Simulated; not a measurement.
# What r²SCAN and CCSD(T) cost for Si2PN

Si2PN (SMILES [Si]1=[N+]2[Si-]=P=12) has 4 atoms, and is taken here as neutral and with spin multiplicity 1. A run at the CCSD(T)/def2-TZVPP level (157 basis functions) finished in 20 s, on 1 thread of an Arm Neoverse V1.

Neighbour distances: Si–P 2.24 Å, P–N 2.12 Å, Si–N 1.75 Å. Single points, run with an electronic-structure code. Hardware for each run: 1 thread of an Arm Neoverse V1.
- PBE0 (def2-TZVPD, 166 functions; also forces): 7.8 s; energy −974.66374 hartree, HOMO–LUMO gap 3.85 eV, dipole 1.03 D
- CCSD(T) (def2-TZVPP, 157 functions; 16 frozen orbitals): 20 s; energy −973.64176 hartree, correlation energy −0.60182 hartree

No cost ratio is given, since the runs differ in settings.

Another geometry was used too. Neighbour distances: Si–P 2.21 Å, P–N 1.92 Å, Si–N 1.74 Å. Single point, computed with an electronic-structure code. Settings: def2-SVP (68 functions); no search from other starts. r²SCAN-D4 took 2.0 s on 1 thread of an Arm Neoverse V1. Result: energy −974.59076 hartree.

The CCSD(T)/def2-TZVPP run was launched with `dft run input.yaml --threads 1 --pin off --max-ram 2610MiB --events-out events.jsonl --progress --plain --runs-dir runs`.

Times are wall-clock times, each measured once on a host shared with other jobs, which makes it rough. The times of the program are those of a development build of December 2026. Unless noted, its times include a search for a lower state from other starts. The results hold for the settings shown, and need not be converged.
